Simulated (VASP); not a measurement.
# Ni: results and run times by method

The system is a crystal of composition Ni. A relaxation of cell and atoms at the r²SCAN-D4 level (2 atoms, 6×6×6 k mesh) took 15 min in VASP, with 1 MPI rank on an Intel Xeon Platinum 8259CL (Cascade Lake).

Starting cell: 2 atoms, space group Fd-3m, edges of 3.429 Å, angles of 60°, 14.26 Å³ per atom. Relaxations of cell and atoms, run with VASP 6.6.1. Further output: populations. Settings: spin-polarised.
- LDA (plane waves to 600 eV with PAW (Ni); 8×8×8 mesh): 2.0 min with 1 MPI rank on an AMD EPYC (Zen 3); relaxed volume 15.06 Å³/atom, no gap, net moment 1.53 μB
- r²SCAN-D4 (plane waves to 660 eV with PAW (Ni); 6×6×6 mesh): 15 min with 1 MPI rank on an Intel Xeon Platinum 8259CL (Cascade Lake); relaxed volume 16.03 Å³/atom, no gap, net moment 1.65 μB

No ratio is drawn from the two times, since the runs differ in hardware and settings. The time of r²SCAN-D4 includes a first relaxation with PBE, which took 3.3 min.

Each step of the r²SCAN-D4 run was launched with `mpirun -np 1 vasp_std > vasp.out`.

Each time is the wall time of a single run on a host shared with other jobs, which makes it rough. The results hold for the settings shown, and need not be converged.
